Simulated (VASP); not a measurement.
The cost of calculations on Mg3ZrN3

The system is a crystal of composition Mg3ZrN3. A run at the r²SCAN level (7 atoms, 8×8×6 k mesh) needed 8.0 min in VASP, with 1 MPI rank on an AMD EPYC (Zen 5). Every run below took under ten minutes.

Cell: 7 atoms, space group P4mm, edges of 4.234, 4.234 and 5.212 Å, angles of 90°, 13.35 Å³ per atom. Single points with forces and stress, computed with VASP 6.6.1. Settings: an 8×8×6 k mesh; no spin polarisation. Hardware for each run: 1 MPI rank on an AMD EPYC (Zen 5).

Method  Basis                       Gap (eV)  Pressure (GPa)  Largest force (eV/Å)  Wall time  Notes
PBE     PAW (Mg, N, Zr_sv), 600 eV  none      −0.3            0.018                 2.1 min
r²SCAN  PAW (Mg, N, Zr_sv), 660 eV  none      −2.7            0.083                 8.0 min    also fields on a grid

No cost ratio is given, since the runs differ in settings. The time of r²SCAN includes a first step with PBE, which took 2.3 min.

Each step of the r²SCAN run was launched with:
    mpirun -np 1 vasp_std > vasp.out

Times are wall-clock times, each measured once on a host shared with other jobs, which makes it rough. Results belong to these settings; their convergence is not shown here.
